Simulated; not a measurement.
# C2HF2MgO at 4 levels of theory: results, times and hardware

C2HF2MgO has 7 atoms, and is taken here with a charge of +1 and with spin multiplicity 1. A run at the MP2/def2-TZVPP level (201 basis functions) needed 4.5 s, on 2 threads of an Intel Xeon at 2.7 GHz. Every run below took under a minute.

Neighbour distances include: Mg–F 1.74 to 2.11 Å, Mg–C 2.26 Å, C–F 1.44 Å, C–O 1.13 Å. Single points, computed with an electronic-structure code. Each run used 2 threads of an Intel Xeon at 2.7 GHz.

| Method | Basis | Energy (hartree) | Correlation energy (hartree) | HOMO–LUMO gap (eV) | Wall time | Notes |
| --- | --- | --- | --- | --- | --- | --- |
| PBE0 | def2-TZVPD (238 functions) | −551.22194 | – | 5.16 | 7.2 s | also forces |
| MP2 | def2-TZVPP (201 functions) | −550.79137 | −1.21837 | – | 4.5 s | 6 frozen orbitals |
| CCSD(T) | def2-SVP (93 functions) | −549.94266 | −0.87363 | – | 11 s | 6 frozen orbitals |

No ratio to PBE0/def2-TZVPD is drawn for MP2/def2-TZVPP or CCSD(T)/def2-SVP, since the runs differ in settings.

Another geometry was used too. Neighbour distances include: Mg–F 1.71 to 2.25 Å, Mg–C 2.23 Å, C–F 1.39 Å, C–O 1.13 Å. Single point, run with an electronic-structure code. Settings: def2-SVP (93 functions); no search from other starts. r²SCAN-D4 took 1.6 s on 2 threads of an Intel Xeon at 2.7 GHz. Result: energy −550.99302 hartree.

The MP2/def2-TZVPP run was launched with `dft run input.yaml --threads 2 --pin off --max-ram 4350MiB --events-out events.jsonl --progress --plain --runs-dir runs`.

Times are wall-clock times, each measured once on a shared host, where other jobs can slow it. The times of the program are those of a development build of December 2026. Unless noted, its times include a search for a lower state from other starts. Results belong to these settings; their convergence is not shown here.
